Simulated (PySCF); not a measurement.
# The cost of calculations on CHBClNO

CHBClNO (SMILES O=C=NBCl) has 6 atoms, and is taken here as neutral and with spin multiplicity 1. A run at the B3LYP/def2-SVP level (79 basis functions) finished in 23 s in PySCF, on 1 thread of an Intel Xeon at 2.7 GHz.

Neighbour distances include: B–Cl 1.75 Å, C–O 1.16 Å, C–N 1.20 Å, B–N 1.40 Å. Single points with forces, computed with PySCF 2.14.0. Each one ran with 1 thread of an Intel Xeon at 2.7 GHz.

| Method | Basis | Energy (hartree) | HOMO–LUMO gap (eV) | Dipole (D) | Wall time |
| --- | --- | --- | --- | --- | --- |
| BP86 | 3-21G (51 functions) | −650.55191 | 4.92 | 0.86 | 13 s |
| HF | def2-SVP (79 functions) | −651.74155 | 14.49 | 0.96 | 4.8 s |
| B3LYP | def2-SVP (79 functions) | −653.54183 | 6.83 | 0.51 | 23 s |
| PBE0 | def2-SVP (79 functions) | −653.15383 | 7.30 | 0.54 | 24 s |

At the same numerical settings on the same kind of machine, PBE0/def2-SVP took about 5.0 times as long as HF/def2-SVP.

The B3LYP/def2-SVP run was launched with `OMP_NUM_THREADS=1 python job.py`.

Times are wall-clock times, each measured once on a host shared with other jobs, which makes it rough. The results hold for the settings shown, and need not be converged.
